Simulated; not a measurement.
# Timings for SiH2I: PBE, CCSD(T) and more

SiH2I has 4 atoms, and is taken here with a charge of −1 and with spin multiplicity 1. A run at the CCSD(T)/def2-TZVPPD level (141 basis functions) took 26 s, on 2 threads of an Arm Neoverse V1.

Neighbour distances: Si–I 2.51 Å, I–H 2.03 Å, Si–H 1.54 Å. Single points, run with an electronic-structure code. Settings: def2-TZVPPD (141 functions); core potential. Each one ran with 2 threads of an Arm Neoverse V1.

| Method | Energy (hartree) | Correlation energy (hartree) | HOMO–LUMO gap (eV) | Wall time | Notes |
| --- | --- | --- | --- | --- | --- |
| PBE-D4 | −588.20519 | – | – | 1.6 s |  |
| r²SCAN-D4 | −588.44418 | – | – | 3.4 s |  |
| B3LYP-D4 | −588.48192 | – | – | 2.0 s |  |
| PBE0-D4 | −588.24505 | – | 2.23 | 1.9 s |  |
| ωB97M-V | −588.29498 | – | – | 8.5 s |  |
| CCSD(T) | −587.33565 | −0.68284 | – | 26 s | 9 frozen orbitals |

On like hardware and at like settings, r²SCAN-D4 took about 2.2 times as long as PBE-D4, ωB97M-V about 5.5 times and CCSD(T) about 17 times. The highest filled level lies above zero in at least one run, where the extra charge is then held only by the finite basis.

The CCSD(T) run was launched with `dft run in.yaml --threads 2 --pin off --events-out ev --progress --plain --max-ram 4352MiB`.

Each time is the wall time of a single run on a shared host, where other jobs can slow it. The times of the program are those of a development build of December 2026. Unless noted, its times include a search for a lower state from other starts. Results belong to these settings; their convergence is not shown here.
